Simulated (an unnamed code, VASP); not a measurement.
# Timings for Si32As: PBE, HSE06 and more

The system is a supercell of composition Si32As with a charge of +1 per cell. A run at the HSE06 level (33 atoms, 1×1×1 shifted k mesh) needed 4.6 min in VASP, with 1 MPI rank on an Intel Xeon (Emerald Rapids).

Cell: 33 atoms, edges of 9.474 Å, angles of 109.5°, 19.84 Å³ per atom. Single points with forces and stress, run with VASP 6.6.1. Settings: a 1×1×1 shifted k mesh; no spin polarisation. Each run used 1 MPI rank on an Intel Xeon (Emerald Rapids).

| Method | Basis | Largest force (eV/Å) | Wall time | Notes |
| --- | --- | --- | --- | --- |
| PBE | PAW (As, Si), 400 eV | 0.072 | 1.9 min |  |
| r²SCAN | PAW (As, Si), 440 eV | 0.431 | 6.9 min | symmetry off; also fields on a grid |
| HSE06 | PAW (As, Si), 400 eV | 0.401 | 4.6 min | PRECFOCK = Fast; symmetry off |

No ratio to PBE is drawn for r²SCAN or HSE06, since the runs differ in settings. The times of r²SCAN and HSE06 include a first step with PBE, which took 94 s and 71 s.

The cell is the same as above. Single points with forces, run with the unnamed code. Settings: a 1×1×1 shifted k mesh; no spin polarisation. Hardware for each run: one NVIDIA H100 GPU and 2 threads of an AMD EPYC 7R13 (Zen 3).

| Method | Basis | Gap (eV) | Largest force (eV/Å) |
| --- | --- | --- | --- |
| PBE | PAW, 550 eV | 1.04 | 0.025 |
| r²SCAN | PAW, 500 eV | 1.20 | 0.452 |

Each step of the HSE06 run was launched with `mpirun -np 1 vasp_std > vasp.out`.

Times are wall-clock times, each measured once on a host shared with other jobs, which makes it rough. Gaps lie between the cell's highest filled and lowest empty level on the k mesh. The 1×1×1 mesh is coarse, and a denser one would cost more. Results belong to these settings; their convergence is not shown here.
